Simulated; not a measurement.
# How long does MP2 take for C5HO5W?

C5HO5W has 12 atoms, and is taken here with a charge of −1 and with spin multiplicity 3, which need not be its ground state. A run at the MP2/def2-SVPD level (258 basis functions) finished in 23 s, on 4 threads of an Intel Xeon Platinum 8175M (Skylake), building on an earlier run.

Neighbour distances: W–C 1.99 to 2.10 Å, C–O 1.18 Å, W–H 1.77 Å. Single points, run with an electronic-structure code. Settings: unrestricted; no search from other starts; core potential; started from an earlier run. Each one ran with 4 threads of an Intel Xeon Platinum 8175M (Skylake).
- PBE-D4 (def2-SVP, 177 functions): 5.5 s; energy −633.48911 hartree
- r²SCAN-D4 (def2-SVP, 177 functions): 9.5 s; energy −633.76700 hartree
- HF (def2-SVP, 177 functions): 7.0 s; energy −630.16044 hartree
- BHLYP-D4 (def2-SVP, 177 functions): 11 s; energy −633.52514 hartree
- PBE0-D4 (def2-SVP, 177 functions): 8.0 s; energy −633.37572 hartree
- MP2 (def2-SVPD, 258 functions; 10 frozen orbitals): 23 s; energy −632.22360 hartree, correlation energy −2.01947 hartree

No ratio to PBE-D4/def2-SVP is drawn for the higher levels, because of different settings or a start from an earlier run. The highest filled level lies above zero in at least one run, where the extra charge is then held only by the finite basis. ⟨S²⟩ of the unrestricted determinant reaches 2.15, against 2.00 for a pure spin state.

The MP2/def2-SVPD run was launched with `dft run in.yaml --threads 4 --pin off --events-out ev --progress --plain --max-ram 4787MiB`.

Times are wall-clock times, each measured once on a shared host, where other jobs can slow it. The program was a development build of December 2026, and later builds may differ in speed. The results hold for the settings shown, and need not be converged.
